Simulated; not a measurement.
CH10GeSi2 at 2 levels of theory: results, times and hardware

CH10GeSi2 (SMILES C[SiH2][GeH2][SiH3]) has 14 atoms, and is taken here as neutral and with spin multiplicity 3, which need not be its ground state. A run at the PBE0/def2-SVPD level (186 basis functions) took 24 s, on 2 threads of an Intel Xeon Platinum 8375C (Ice Lake). Every run below took under a minute.

Neighbour distances include: Ge–Si 2.38 Å, Si–C 1.88 Å, Ge–H 1.54 Å, Si–H 1.49 to 1.50 Å. Single point, computed with an electronic-structure code. Settings: def2-SVPD (186 functions); unrestricted. PBE0 took 24 s on 2 threads of an Intel Xeon Platinum 8375C (Ice Lake). Result: energy −2698.87208 hartree.

Another geometry was used too. Neighbour distances include: Ge–Si 2.34 to 2.35 Å, Si–C 1.90 Å, Ge–H 1.52 Å, Si–H 1.46 to 1.47 Å. Single point, computed with an electronic-structure code. Settings: def2-SVP (132 functions); unrestricted; no search from other starts. r²SCAN-D4 took 4.2 s on 2 threads of an Intel Xeon Platinum 8375C (Ice Lake). Result: energy −2699.33069 hartree.

The PBE0/def2-SVPD run was launched with:
    dft run input.yaml --threads 2 --pin off --max-ram 4350MiB --events-out events.jsonl --progress --plain --runs-dir runs

Each time is the wall time of a single run on a shared host, where other jobs can slow it. The program was a development build of December 2026, and later builds may differ in speed. Unless noted, its times include a search for a lower state from other starts. Results belong to these settings; their convergence is not shown here.
